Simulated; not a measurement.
Timings for BSnHOCl: HF and r²SCAN

BSnHOCl (SMILES Cl[B][O][SnH]) has 5 atoms, and is taken here as neutral and with spin multiplicity 2. A run at the r²SCAN-D4/def2-SVP level (77 basis functions) finished in 7.2 s, on 1 thread of an AMD EPYC (Zen 3).

Neighbour distances: Sn–O 2.35 Å, B–Cl 1.63 Å, B–O 1.20 Å, Sn–H 1.82 Å. Single points, run with an electronic-structure code. Settings: unrestricted. Each one ran with 1 thread of an AMD EPYC (Zen 3).

Method     Basis                    Energy (hartree)  Wall time  Notes
r²SCAN-D4  def2-SVP (77 functions)  −774.98938        7.2 s      no search from other starts; core potential
HF         STO-3G (47 functions)    −6516.66186       3.3 s

No cost ratio is given, since the runs differ in settings.

The r²SCAN-D4/def2-SVP run was launched with:
    dft run input.yaml --threads 1 --pin off --max-ram 2610MiB --events-out events.jsonl --progress --plain --runs-dir runs

Each time is the wall time of a single run on a shared host, where other jobs can slow it. The times of the program are those of a development build of December 2026. Unless noted, its times include a search for a lower state from other starts. Results belong to these settings; their convergence is not shown here.
